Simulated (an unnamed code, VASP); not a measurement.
# How long does HSE06 take for RbCrF3?

The system is a crystal of composition RbCrF3. A run at the HSE06 level (5 atoms, 4×4×4 k mesh) needed 53 min in VASP, with 4 MPI ranks on an Intel Xeon Platinum 8559C (Emerald Rapids).

Cell: 5 atoms, space group Pm-3m, edges of 4.232 Å, angles of 90°, 15.16 Å³ per atom. Single points with populations and fields on a grid, run with VASP 6.6.1. Settings: a 4×4×4 shifted k mesh.

| Method | Basis | Gap (eV) | Pressure (GPa) | Net moment (μB) | Wall time | Hardware | Notes |
| --- | --- | --- | --- | --- | --- | --- | --- |
| PBEsol+U+SOC | PAW (Cr_pv, F, Rb_sv), 600 eV | – | −5.1 | – | 55 s | 1 MPI rank, Intel Xeon Platinum 8375C (Ice Lake) | U = 4.13 eV on Cr; noncollinear spin |
| r²SCAN+U | PAW (Cr_pv, F, Rb_sv), 660 eV | none | −0.6 | 4.00 | 71 s | 1 MPI rank, Intel Xeon Platinum 8488C (Sapphire Rapids) | U = 6.49 eV on Cr; spin-polarised |

No ratio is drawn from the two times, since the runs differ in hardware and settings. The time of r²SCAN+U includes a first step with PBE, which took 23 s.

Starting cell: 10 atoms, space group Pm-3m, edges of 4.314, 4.314 and 8.628 Å, angles of 90°, 16.06 Å³ per atom. Relaxation of cell and atoms, computed with the unnamed code. Further output: DOS, Bader charges, populations and fields on a grid. Settings: plane waves to 500 eV with PAW; a 6×6×3 k mesh; spin-polarised; symmetry off; started from an earlier run; r²SCAN+U (U = 4.79 eV on Cr). Result: relaxed volume 15.35 Å³/atom, gap 2.44 eV, net moment 8.00 μB.

Another cell: 5 atoms, space group Pm-3m, edges of 4.284 Å, angles of 90°, 15.72 Å³ per atom. Single point with populations and fields on a grid, run with VASP 6.6.1. Settings: plane waves to 520 eV with PAW (Cr_pv, F, Rb_sv); a 4×4×4 k mesh; spin-polarised. HSE06 took 53 min with 4 MPI ranks on an Intel Xeon Platinum 8559C (Emerald Rapids). Result: no gap, pressure −3.0 GPa, net moment 4.00 μB.

The time of HSE06 includes a first step with PBE, which took 11 s.

Each step of the HSE06 run was launched with `mpirun -np 4 vasp_std > vasp.out`.

Times are wall-clock times, each measured once on a host shared with other jobs, which makes it rough. The unnamed code was a development build of December 2026. Gaps are read on the k mesh, which can miss the band edges. The results hold for the settings shown, and need not be converged.
